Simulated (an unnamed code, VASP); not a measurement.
# MgBi2Se4 at 2 levels of theory: results, times and hardware

The system is a crystal of composition MgBi2Se4. A relaxation of cell and atoms at the r²SCAN+rVV10 level (7 atoms, 6×6×4 k mesh) finished in 1.7 min in the unnamed code, on 4 threads of an Intel Xeon 6975P-C (Granite Rapids).

Starting cell: 7 atoms, space group C2/m, edges of 7.565, 7.565 and 7.160 Å, angles of 116°, 116° and 31.1°, 26.91 Å³ per atom. Relaxation of cell and atoms, computed with the unnamed code. Settings: plane waves to 500 eV with PAW; a 6×6×4 k mesh; no spin polarisation. r²SCAN+rVV10 took 1.7 min on 4 threads of an Intel Xeon 6975P-C (Granite Rapids). Result: relaxed volume 27.15 Å³/atom, gap 1.15 eV.

The cell is the same as at the start above. Single point with forces and stress, computed with VASP 6.6.1. Settings: plane waves to 520 eV with PAW (Bi_d, Mg, Se); a 6×6×4 k mesh; no spin polarisation; PBEsol. Result: gap 0.77 eV, pressure 0.0 GPa, largest force 0.017 eV/Å.

A busy host probably lengthened the run of PBEsol.

The r²SCAN+rVV10 run was launched with `dft run input.yaml --threads 4 --pin off --max-ram 4608MiB --backend cpu --events-out ev --progress --plain --runs-dir out`.

Each time is the wall time of a single run on a shared host, where other jobs can slow it. The unnamed code was a development build of December 2026, and later builds may differ in speed. Gaps are read on the k mesh, which can miss the band edges. Results belong to these settings; their convergence is not shown here.
